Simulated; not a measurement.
# InPS4 at 3 levels of theory: results, times and hardware

The system is a crystal of composition InPS4. A run at the HSE06 level (6 atoms, 4×4×4 k mesh) took 78 s, on one NVIDIA H100 GPU and 2 threads of an AMD EPYC 7R13 (Zen 3). Every run below took under five minutes.

Cell: 6 atoms, space group I-4, edges of 6.081 Å, angles of 123.4°, 123.4° and 84.2°, 25.00 Å³ per atom. Single points with bands on a path, run with an electronic-structure code. Settings: no spin polarisation.
- PBE (plane waves to 420 eV with PAW; 6×6×6 mesh; also fields on a grid and Wannier functions): 14 s on 2 threads of an AMD EPYC 7R13 (Zen 3); gap 2.42 eV
- r²SCAN (plane waves to 500 eV with PAW; 6×6×6 mesh; also Wannier functions): 25 s on 2 threads of an AMD EPYC 7R13 (Zen 3); gap 2.87 eV
- HSE06 (plane waves to 420 eV with PAW; 4×4×4 mesh; also forces and stress): 78 s on one NVIDIA H100 GPU and 2 threads of an AMD EPYC 7R13 (Zen 3); gap 3.50 eV, pressure −0.2 GPa, largest force 0.137 eV/Å

No ratio to PBE is drawn for r²SCAN or HSE06, since the runs differ in hardware or settings.

Starting cell: 6 atoms, space group I-4, edges of 6.084 Å, angles of 123.8°, 123.8° and 83.5°, 24.82 Å³ per atom. Relaxations of cell and atoms, computed with an electronic-structure code. Settings: an 8×8×8 k mesh; no spin polarisation. Each run used 1 thread of an Arm Neoverse V1.
- PBE (plane waves to 420 eV with PAW): 2.2 min; relaxed volume 26.12 Å³/atom, gap 2.32 eV
- r²SCAN (plane waves to 500 eV with PAW): 3.8 min; relaxed volume 24.94 Å³/atom, gap 2.86 eV

No ratio is drawn from the two times, since the runs differ in settings.

The r²SCAN (relaxation) run was launched with `dft run input.yaml --threads 1 --pin off --max-ram 2560MiB --backend cpu --events-out ev --progress --plain --runs-dir out`.

Times are wall-clock times, each measured once on a shared host, where other jobs can slow it. Other jobs may have used the GPU too. The times of the program are those of a development build of December 2026. Gaps are read on the k mesh, which can miss the band edges. Results belong to these settings; their convergence is not shown here.
